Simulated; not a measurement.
# CH4BFSi: results and run times by method

CH4BFSi has 8 atoms, and is taken here as neutral and with spin multiplicity 1. A run at the CCSD(T)/def2-TZVPP level (191 basis functions) took 53 s, on 2 threads of an Arm Neoverse V2. Every run below took under a minute.

Neighbour distances include: Si–C 1.92 Å, B–F 1.33 Å, B–C 1.54 Å, Si–H 1.53 Å. Single points, computed with an electronic-structure code. Settings: def2-TZVPP (191 functions). Each run used 2 threads of an Arm Neoverse V2.
- PBE-D4: 2.2 s; energy −454.42233 hartree
- r²SCAN-D4: 4.3 s; energy −454.64908 hartree
- B3LYP-D4: 2.9 s; energy −454.80430 hartree
- PBE0-D4: 3.2 s; energy −454.46198 hartree, HOMO–LUMO gap 3.89 eV
- ωB97M-V: 8.5 s; energy −454.68586 hartree
- CCSD(T) (8 frozen orbitals): 53 s; energy −454.01073 hartree, correlation energy −0.68318 hartree

With matching settings and hardware, r²SCAN-D4 took about 2.0 times as long as PBE-D4, ωB97M-V about 3.9 times and CCSD(T) about 24 times.

The CCSD(T) run was launched with `dft run in.yaml --threads 2 --pin off --events-out ev --progress --plain --max-ram 4352MiB`.

Times are wall-clock times, each measured once on a shared host, where other jobs can slow it. The program was a development build of December 2026, and later builds may differ in speed. Unless noted, its times include a search for a lower state from other starts. The results hold for the settings shown, and need not be converged.
